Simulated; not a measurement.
# What r²SCAN and PBE0 cost for C5H9BSi

C5H9BSi (SMILES BC1=CC=CC[SiH2]1) has 16 atoms, and is taken here as neutral and with spin multiplicity 3, which need not be its ground state. A run at the PBE0/def2-SVPD level (216 basis functions) needed 10 s, on 4 threads of an Arm Neoverse V2.

Neighbour distances include: Si–C 1.87 to 1.90 Å, C–C 1.35 to 1.50 Å, B–C 1.53 Å, Si–H 1.49 to 1.50 Å. Single point, computed with an electronic-structure code. Settings: def2-SVPD (216 functions); unrestricted. PBE0 took 10 s on 4 threads of an Arm Neoverse V2. Result: energy −509.51813 hartree.

Another geometry was used too. Neighbour distances include: Si–C 1.88 to 1.91 Å, C–C 1.34 to 1.49 Å, B–C 1.54 Å, Si–H 1.47 Å. Single point, run with an electronic-structure code. Settings: def2-SVP (147 functions); unrestricted; no search from other starts. r²SCAN-D4 took 4.5 s on 4 threads of an Arm Neoverse V2. Result: energy −509.74068 hartree.

The PBE0/def2-SVPD run was launched with `dft run input.yaml --threads 4 --pin off --max-ram 7830MiB --events-out events.jsonl --progress --plain --runs-dir runs`.

Each time is the wall time of a single run on a shared host, where other jobs can slow it. The times of the program are those of a development build of December 2026. Unless noted, its times include a search for a lower state from other starts. Results belong to these settings; their convergence is not shown here.
